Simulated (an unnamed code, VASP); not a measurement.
# Zr16 at 2 levels of theory: results, times and hardware

The system is a slab of composition Zr16. A run at the r²SCAN+rVV10 level (16 atoms, 9×9×1 k mesh) needed 73 s in the unnamed code, on 4 threads of an AMD EPYC 9B45 (Zen 5).

Starting cell: 16 atoms, edges of 6.657, 6.657 and 33.772 Å, angles of 90°, 90° and 120°. Relaxation of the atoms, run with VASP 6.6.1. Settings: plane waves to 520 eV with PAW (Zr_sv); a 6×6×1 k mesh; no spin polarisation; PBEsol with 4 MPI ranks on an Intel Xeon 6975P-C (Granite Rapids). Result: no gap.

Another structure of this composition: 16 atoms, edges of 6.496, 6.496 and 24.649 Å, angles of 90°, 90° and 120°. Single point with forces and fields on a grid, run with the unnamed code. Settings: plane waves to 500 eV with PAW (an earlier set); a 9×9×1 k mesh; no spin polarisation. r²SCAN+rVV10 took 73 s on 4 threads of an AMD EPYC 9B45 (Zen 5). Result: no gap, largest force 0.641 eV/Å.

The forces show that the atoms are well away from equilibrium.

The r²SCAN+rVV10 run was launched with `dft run input.yaml --threads 4 --pin off --max-ram 12288MiB --backend cpu --events-out ev --progress --plain --runs-dir out`.

Each time is the wall time of a single run on a shared host, where other jobs can slow it. The unnamed code was a development build of December 2026, and later builds may differ in speed. Results belong to these settings; their convergence is not shown here.
